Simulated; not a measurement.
C6H18AsN3 at 3 levels of theory: results, times and hardware

C6H18AsN3 has 28 atoms, and is taken here with a charge of +1 and with spin multiplicity 2. A run at the PBE0-D4/def2-TZVP level (435 basis functions) took 1.9 min, on 6 threads of an Intel Xeon at 2.5 GHz. Every run below took under five minutes.

Neighbour distances: As–N 1.86 to 1.88 Å, C–N 1.44 to 1.45 Å, C–H 1.10 to 1.11 Å. Single points, run with an electronic-structure code. Settings: def2-TZVP (435 functions); unrestricted; no search from other starts. Each run used 6 threads of an Intel Xeon at 2.5 GHz.

Method     Energy (hartree)  Wall time  Notes
PBE-D4     −2638.62928       32 s       started from an earlier run
revPBE-D4  −2639.24723       27 s       started from an earlier run
PBE0-D4    −2638.72504       1.9 min

No ratio to PBE-D4 is drawn for PBE0-D4, since the runs differ in settings.

The PBE0-D4 run was launched with:
    dft run in.yaml --threads 6 --pin off --events-out ev --progress --plain --max-ram 7833MiB

Each time is the wall time of a single run on a shared host, where other jobs can slow it. The program was a development build of December 2026, and later builds may differ in speed. The results hold for the settings shown, and need not be converged.
